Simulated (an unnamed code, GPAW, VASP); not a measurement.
How long does G₀W₀+BSE@PBE take for MgO?

The system is a crystal of composition MgO. A run at the G₀W₀+BSE@PBE level (2 atoms, 8×8×8 k mesh) took 18 min in VASP, with 4 MPI ranks on an Intel Xeon Platinum 8375C (Ice Lake).

Cell: 2 atoms, space group Fm-3m, edges of 2.966 Å, angles of 60°, 9.22 Å³ per atom. Single points, run with VASP 6.6.1. Settings: no spin polarisation.

Method        Basis                      k mesh  Gap (eV)  Lowest direct exciton (eV)  Pressure (GPa)  Correlation energy (eV/atom)  Wall time  Hardware                                                 Notes
PBE           PAW (Mg, O), 520 eV        6×6×6   4.85      –                           6.2             –                             2.8 s      1 MPI rank, Intel Xeon 6975P-C (Granite Rapids)
RPBE          PAW (Mg, O), 520 eV        6×6×6   4.95      –                           11.0            –                             2.7 s      1 MPI rank, Intel Xeon 6975P-C (Granite Rapids)
r²SCAN        PAW (Mg, O), 520 eV        6×6×6   5.74      –                           0.1             –                             12 s       1 MPI rank, Intel Xeon 6975P-C (Granite Rapids)
HF            PAW (Mg, O), 520 eV        6×6×6   15.68     –                           −0.4            –                             8.8 min    1 MPI rank, Intel Xeon Platinum 8488C (Sapphire Rapids)
B3LYP         PAW (Mg, O), 520 eV        6×6×6   7.13      –                           3.4             –                             7.6 min    1 MPI rank, AMD EPYC 7R13 (Zen 3)
HSE06         PAW (Mg, O), 520 eV        6×6×6   6.60      –                           –               –                             17 min     1 MPI rank, Intel Xeon Platinum 8175M (Skylake)          PRECFOCK = Fast; also bands on a path
HSE06         PAW (Mg, O), 520 eV        8×8×8   6.58      –                           0.6             –                             32 min     1 × NVIDIA H100 + 1 MPI rank, AMD EPYC 7R13 (Zen 3)      also fields on a grid
PBE0          PAW (Mg, O), 520 eV        6×6×6   7.34      –                           0.6             –                             3.5 min    1 MPI rank, Intel Xeon 6975P-C (Granite Rapids)          also fields on a grid
RPA@PBE       PAW (Mg_GW, O_GW), 500 eV  3×3×3   –         –                           –               −6.178                        34 s       4 MPI ranks, Intel Xeon 6975P-C (Granite Rapids)         response to 333 eV, extrapolated
G₀W₀@PBE      PAW (Mg_GW, O_GW), 450 eV  6×6×6   7.61      –                           –               –                             4.0 min    1 MPI rank, Intel Xeon 6975P-C (Granite Rapids)          221 bands; screening to 300 eV; PRECFOCK = Fast
evGW@PBE      PAW (Mg_GW, O_GW), 500 eV  4×4×4   8.74      –                           –               –                             2.1 min    4 MPI ranks, AMD EPYC 7R43 (Zen 3)                       120 bands; screening to 200 eV; 4 iterations; PRECFOCK = Fast
evGW₀@PBE0    PAW (Mg_GW, O_GW), 500 eV  4×4×4   8.83      –                           –               –                             51 s       4 MPI ranks, AMD EPYC 9R45 (Zen 5)                       120 bands; screening to 200 eV; 4 iterations; PRECFOCK = Fast
G₀W₀+BSE@PBE  PAW (Mg_GW, O_GW), 420 eV  8×8×8   7.42      6.71                        –               –                             18 min     4 MPI ranks, Intel Xeon Platinum 8375C (Ice Lake)        104 bands; screening to 160 eV; BSE over 4 filled and 8 empty bands; PRECFOCK = Fast in GW

No ratio to PBE is drawn for the higher levels, because of different hardware or settings or a very short run. From PBE to B3LYP the gap goes from 4.85 to 7.13 eV. The 7.61 eV of G₀W₀@PBE is a quasiparticle gap; its starting point has 4.85 eV. The exciton of G₀W₀+BSE@PBE is to be compared with that run's direct quasiparticle gap of 7.42 eV. The times of r²SCAN, HF, B3LYP, HSE06 (CPU), HSE06 (GPU) and PBE0 include a first step with PBE, which took 2.3 s, 5.1 s, 4.6 s, 5.1 s, 13 s and 2.6 s. Of the 18 min for G₀W₀+BSE@PBE, the GW step itself took 6.1 min and the BSE step took 12 min. A busy host probably lengthened the run of HSE06 (GPU).

The starting cell is the same as above. Relaxations of cell and atoms, computed with the unnamed code. Settings: no spin polarisation.

Method  Basis              k mesh    Relaxed volume (Å³/atom)  Gap (eV)  Notes
PBE     all-electron LAPW  11×11×11  9.63                      4.45
r²SCAN  PAW, 500 eV        10×10×10  9.29                      5.68      also fields on a grid
HF      PAW, 420 eV        6×6×6     9.15                      15.90     also fields on a grid
PBE0    PAW, 420 eV        6×6×6     9.27                      7.30      also fields on a grid

No ratio to PBE is drawn for r²SCAN or PBE0, since the runs differ in hardware and settings.

Another cell: 2 atoms, space group Fm-3m, edges of 2.973 Å, angles of 60°, 9.29 Å³ per atom. Single points, computed with the unnamed code. Settings: no spin polarisation.

Method    Basis                                k mesh  Gap (eV)  Pressure (GPa)  Correlation energy (eV/atom)  Notes
PBE       PAW, 420 eV                          8×8×8   4.80      5.6             –                             also forces and stress
RPA@PBE   norm-conserving potentials, 1240 eV  6×6×6   –         –               −11.934                       response to 480 eV, extrapolated
G₀W₀@PBE  PAW, 420 eV                          8×8×8   7.39      –               –                             252 empty bands; screening to 300 eV; contour deformation

No ratio to PBE is drawn for RPA@PBE or G₀W₀@PBE, since the runs differ in hardware and settings. The 7.39 eV of G₀W₀@PBE is a quasiparticle gap; its starting point has 4.80 eV.

Cell: 2 atoms, space group Fm-3m, edges of 2.966 Å, angles of 60°, 9.22 Å³ per atom. Single points, computed with GPAW 26.7.0. Settings: no spin polarisation.

Method    Basis        k mesh    Gap (eV)  Pressure (GPa)  Notes
PBE       PAW, 800 eV  11×11×11  4.89      7.0             also stress
r²SCAN    PAW, 800 eV  11×11×11  5.80      2.0             also stress
G₀W₀@PBE  PAW, 600 eV  6×6×6     7.57      –               screening to 150 eV, extrapolated; plasmon pole

The gap is 0.91 eV wider with r²SCAN than with PBE. The 7.57 eV of G₀W₀@PBE is a quasiparticle gap; its starting point has 4.89 eV.

Each step of the G₀W₀+BSE@PBE run was launched with:
    mpirun -np 4 vasp_std > vasp.out

Times are wall-clock times, each measured once on a shared host, where other jobs can slow it. Other jobs may have used the GPU too. Gaps are read on the k mesh, which can miss the band edges. The 3×3×3 mesh is coarse, and a denser one would cost more. Results belong to these settings; their convergence is not shown here.
